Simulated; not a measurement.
# Ca6O6 at 3 levels of theory: results, times and hardware

Ca6O6 has 12 atoms, and is taken here with a charge of −1 and with spin multiplicity 2. A run at the PBE0-D4/def2-SVP level (228 basis functions) finished in 37 s, on 4 threads of an Arm Neoverse V1.

Neighbour distances: Ca–Ca 3.13 to 3.77 Å, Ca–O 2.15 to 2.20 Å. Single points, run with an electronic-structure code. Settings: def2-SVP (228 functions); unrestricted; no search from other starts. Each one ran with 4 threads of an Arm Neoverse V1.

| Method | Energy (hartree) | Wall time | Notes |
| --- | --- | --- | --- |
| PBE-D4 | −4515.04717 | 21 s | started from an earlier run |
| HF | −4509.47844 | 30 s | started from an earlier run |
| PBE0-D4 | −4515.25501 | 37 s |  |

No ratio to PBE-D4 is drawn for PBE0-D4, since the runs differ in settings. The highest filled level lies above zero in at least one run, where the extra charge is then held only by the finite basis.

The PBE0-D4 run was launched with `dft run in.yaml --threads 4 --pin off --events-out ev --progress --plain --max-ram 6963MiB`.

Times are wall-clock times, each measured once on a host shared with other jobs, which makes it rough. The times of the program are those of a development build of December 2026. The results hold for the settings shown, and need not be converged.
